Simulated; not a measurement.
# AlN at 2 levels of theory: results, times and hardware

The system is a periodic cell of composition AlN. A run at the r²SCAN level (96 atoms, 1×1×1 k mesh) needed 5.3 s, on one NVIDIA GB300 GPU and 8 threads of an Arm Neoverse V2. Every run below took under ten seconds.

Cell: 96 atoms, space group P1, edges of 9.341, 10.787 and 9.967 Å, angles of 90°, 10.46 Å³ per atom. Single points with forces, populations and analysis of states, computed with an electronic-structure code. Settings: a 1×1×1 k mesh; no spin polarisation. Each run used one NVIDIA GB300 GPU and 8 threads of an Arm Neoverse V2.

| Method | Basis | Gap (eV) | Largest force (eV/Å) | Wall time |
| --- | --- | --- | --- | --- |
| PBE | PAW, 420 eV | 1.61 | 30.933 | 3.6 s |
| r²SCAN | PAW, 500 eV | 2.05 | 31.322 | 5.3 s |

No cost ratio is given, since the runs differ in settings. The forces show that the atoms are well away from equilibrium.

Times are wall-clock times, each measured once on a host shared with other jobs, which makes it rough. Other jobs may have used the GPU too. The program was a development build of December 2026, and later builds may differ in speed. Gaps are read on the k mesh, which can miss the band edges. Results belong to these settings; their convergence is not shown here.
